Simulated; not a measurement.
# Ti2As2Se at 2 levels of theory: results, times and hardware

The system is a crystal of composition Ti2As2Se. A run at the r²SCAN level (5 atoms, 12×12×4 k mesh) finished in 75 s, on 1 thread of an Arm Neoverse V1.

Cell: 5 atoms, space group P3m1, edges of 3.581, 3.581 and 9.292 Å, angles of 90°, 90° and 120°, 20.64 Å³ per atom. Single points with forces and stress, computed with an electronic-structure code. Settings: a 12×12×4 k mesh; no spin polarisation. Hardware for each run: 1 thread of an Arm Neoverse V1.

| Method | Basis | Gap (eV) | Pressure (GPa) | Largest force (eV/Å) | Wall time | Notes |
| --- | --- | --- | --- | --- | --- | --- |
| PBE | PAW, 420 eV | none | 0.0 | 0.005 | 3.0 min | also bands on a path, DOS, Bader charges, populations and fields on a grid |
| r²SCAN | PAW, 500 eV | none | −0.8 | 0.268 | 75 s |  |

No cost ratio is given, since the runs differ in settings.

The r²SCAN run was launched with `dft run input.yaml --threads 1 --pin off --max-ram 2560MiB --backend cpu --events-out ev --progress --plain --runs-dir out`.

Each time is the wall time of a single run on a host shared with other jobs, which makes it rough. The times of the program are those of a development build of December 2026. Results belong to these settings; their convergence is not shown here.
